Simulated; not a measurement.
# Timings for MgGa31N32: r²SCAN and HSE06

The system is a supercell of composition MgGa31N32 with a charge of −1 per cell. A run at the HSE06 level (64 atoms, 1×1×1 shifted k mesh) needed 50 s, on one NVIDIA H100 GPU and 2 threads of an AMD EPYC 7R13 (Zen 3).

Cell: 64 atoms, edges of 8.996 Å, angles of 90°, 11.38 Å³ per atom. Single points with forces, populations and analysis of states, computed with an electronic-structure code. Settings: a 1×1×1 shifted k mesh; no spin polarisation; symmetry off. Each run used one NVIDIA H100 GPU and 2 threads of an AMD EPYC 7R13 (Zen 3).

| Method | Basis | Gap (eV) | Largest force (eV/Å) | Wall time |
| --- | --- | --- | --- | --- |
| r²SCAN | PAW, 500 eV | 3.47 | 0.047 | 15 s |
| HSE06 | PAW, 420 eV | 4.35 | 0.050 | 50 s |

No ratio is drawn from the two times, since the runs differ in settings.

The HSE06 run was launched with `dft run in.yaml --threads 2 --pin off --max-ram 30400MiB --runs-dir r --events-out ev --progress --plain --backend cuda --devices 0, --max-vram 18GiB`.

Times are wall-clock times, each measured once on a host shared with other jobs, which makes it rough. Other jobs may have used the GPU too. The times of the program are those of a development build of December 2026. Gaps lie between the cell's highest filled and lowest empty level on the k mesh. The 1×1×1 mesh is coarse, and a denser one would cost more. The results hold for the settings shown, and need not be converged.
